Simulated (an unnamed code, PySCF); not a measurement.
C2H2O: results and run times by method

C2H2O has 5 atoms, and is taken here as neutral and with spin multiplicity 1. A run at the CCSD(T)/def2-QZVPP level (231 basis functions) finished in 39 s in the unnamed code, on 4 threads of an Arm Neoverse V1.

Neighbour distances: C–O 1.26 Å, C–C 1.35 Å, C–H 1.09 Å. Single points, run with the unnamed code.

Method      Basis                       Energy (hartree)  Correlation energy (hartree)  HOMO–LUMO gap (eV)  Dipole (D)  Wall time  Hardware                    Notes
LDA         def2-TZVPP (121 functions)  −151.28642        –                             2.47                –           0.35 s     4 threads, Arm Neoverse V1
BLYP-D4     def2-TZVPP (121 functions)  −152.51857        –                             2.65                –           0.45 s     4 threads, Arm Neoverse V1
B97M-V      def2-TZVPP (121 functions)  −152.52169        –                             3.43                –           1.7 s      4 threads, Arm Neoverse V1
r²SCAN-D4   def2-TZVPP (121 functions)  −152.45775        –                             3.17                2.46        1.2 s      4 threads, Arm Neoverse V1  also forces
HSE06-D4    def2-TZVPP (121 functions)  −152.35400        –                             4.29                –           0.60 s     4 threads, Arm Neoverse V1
PBE0-D4     def2-TZVPP (121 functions)  −152.36154        –                             5.09                –           0.45 s     4 threads, Arm Neoverse V1
r²SCANh-D4  def2-TZVPP (121 functions)  −152.44452        –                             4.09                –           1.0 s      4 threads, Arm Neoverse V1
PBE-QIDH    def2-TZVPP (121 functions)  −152.32874        –                             –                   –           1.1 s      4 threads, Arm Neoverse V1  3 frozen orbitals
MP2         def2-QZVPP (231 functions)  −152.23849        −0.57881                      –                   –           4.3 s      2 threads, Arm Neoverse V2  3 frozen orbitals
RPA@PBE     def2-TZVPP (121 functions)  −152.48349        −0.87776                      –                   –           0.85 s     4 threads, Arm Neoverse V1  3 frozen orbitals
CCSD(T)     def2-TZVPP (121 functions)  −152.23836        −0.58574                      –                   –           3.4 s      4 threads, Arm Neoverse V1  3 frozen orbitals
CCSD(T)     def2-QZVPP (231 functions)  −152.28005        −0.62036                      –                   –           39 s       4 threads, Arm Neoverse V1  3 frozen orbitals

On like hardware and at like settings, r²SCANh-D4/def2-TZVPP took about 0.59 times as long as B97M-V/def2-TZVPP, PBE-QIDH/def2-TZVPP about 0.65 times and CCSD(T)/def2-TZVPP about 2.0 times. A ratio under one can come from fewer iterations or a quieter host. No ratio to B97M-V/def2-TZVPP is drawn for the other higher levels, because of different hardware or settings or a very short run. MP2/def2-QZVPP gives 93 % of the correlation energy of CCSD(T)/def2-QZVPP.

Another geometry was used too. Neighbour distances: C–O 1.26 Å, C–C 1.36 Å, C–H 1.09 Å. Single points, run with PySCF 2.14.0. Settings: density fitting. Hardware for each run: 2 threads of an Intel Xeon at 2.5 GHz (Skylake/Cascade Lake).

Method     Basis                       Energy (hartree)  Correlation energy (hartree)  HOMO–LUMO gap (eV)  Dipole (D)  Notes
PBE-D4     def2-TZVPP (121 functions)  −152.37122        –                             2.14                2.34
r²SCAN-D4  def2-TZVPP (121 functions)  −152.45775        –                             2.69                2.49
ωB97M-V    def2-TZVPP (121 functions)  −152.48305        –                             9.20                2.73
B2PLYP     def2-TZVPP (121 functions)  −152.42380        –                             –                   –           3 frozen orbitals
CCSD(T)    cc-pVTZ (118 functions)     −152.23400        −0.58368                      –                   –           3 frozen orbitals

The CCSD(T)/def2-QZVPP run was launched with:
    dft run in.yaml --threads 4 --pin off --events-out ev --progress --plain --max-ram 10444MiB

Each time is the wall time of a single run on a host shared with other jobs, which makes it rough. The unnamed code was a development build of December 2026, and later builds may differ in speed. Unless noted, its times include a search for a lower state from other starts. The results hold for the settings shown, and need not be converged.
